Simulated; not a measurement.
# How long does CCSD(T) take for C4H9BrO?

C4H9BrO (SMILES CC(CO)CBr) has 15 atoms, and is taken here as neutral and with spin multiplicity 1. A run at the CCSD(T)/def2-SVP level (147 basis functions) finished in 43 s, on 4 threads of an Arm Neoverse V1. Every run below took under a minute.

Neighbour distances include: C–Br 1.97 Å, C–O 1.42 Å, C–C 1.53 to 1.54 Å, O–H 0.97 Å. Single points, computed with an electronic-structure code. Each run used 4 threads of an Arm Neoverse V1.

| Method | Basis | Energy (hartree) | Correlation energy (hartree) | Wall time | Notes |
| --- | --- | --- | --- | --- | --- |
| MP2 | def2-TZVPP (329 functions) | −2805.29617 | −1.22108 | 11 s | 14 frozen orbitals |
| CCSD(T) | def2-SVP (147 functions) | −2804.57727 | −1.08156 | 43 s | 14 frozen orbitals |

No cost ratio is given, since the runs differ in settings.

Another geometry was used too. Neighbour distances include: C–Br 1.95 Å, C–O 1.41 Å, C–C 1.52 to 1.54 Å, O–H 0.96 Å. Single point, computed with an electronic-structure code. Settings: def2-SVP (147 functions); no search from other starts. r²SCAN-D4 took 2.4 s on 4 threads of an Arm Neoverse V1. Result: energy −2806.59138 hartree.

The CCSD(T)/def2-SVP run was launched with `dft run input.yaml --threads 4 --pin off --max-ram 7830MiB --events-out events.jsonl --progress --plain --runs-dir runs`.

Times are wall-clock times, each measured once on a host shared with other jobs, which makes it rough. The program was a development build of December 2026, and later builds may differ in speed. Unless noted, its times include a search for a lower state from other starts. Results belong to these settings; their convergence is not shown here.
